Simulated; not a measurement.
What r²SCAN and CCSD(T) cost for Ga2NH5

Ga2NH5 has 8 atoms, and is taken here as neutral and with spin multiplicity 1. A run at the CCSD(T)/def2-TZVP level (157 basis functions) took 46 s, on 2 threads of an Arm Neoverse V1.

Neighbour distances: Ga–Ga 2.89 Å, Ga–N 2.00 to 2.12 Å, Ga–H 1.57 to 1.70 Å, N–H 1.02 Å. Single points, run with an electronic-structure code. Each run used 2 threads of an Arm Neoverse V1.

Method   Basis                       Energy (hartree)  Correlation energy (hartree)  HOMO–LUMO gap (eV)  Dipole (D)  Wall time  Notes
PBE0     def2-TZVPD (190 functions)  −3906.93808       –                             4.83                2.71        7.2 s      also forces
CCSD(T)  def2-TZVP (157 functions)   −3904.61111       −0.71353                      –                   –           46 s       19 frozen orbitals

No cost ratio is given, since the runs differ in settings.

Another geometry was used too. Neighbour distances: Ga–Ga 2.98 Å, Ga–N 2.06 to 2.10 Å, Ga–H 1.54 to 1.57 Å, N–H 1.02 Å. Single point, run with an electronic-structure code. Settings: def2-SVP (103 functions); no search from other starts. r²SCAN-D4 took 2.0 s on 2 threads of an Arm Neoverse V1. Result: energy −3906.89382 hartree.

The CCSD(T)/def2-TZVP run was launched with:
    dft run input.yaml --threads 2 --pin off --max-ram 4350MiB --events-out events.jsonl --progress --plain --runs-dir runs

Each time is the wall time of a single run on a shared host, where other jobs can slow it. The program was a development build of December 2026, and later builds may differ in speed. Unless noted, its times include a search for a lower state from other starts. Results belong to these settings; their convergence is not shown here.
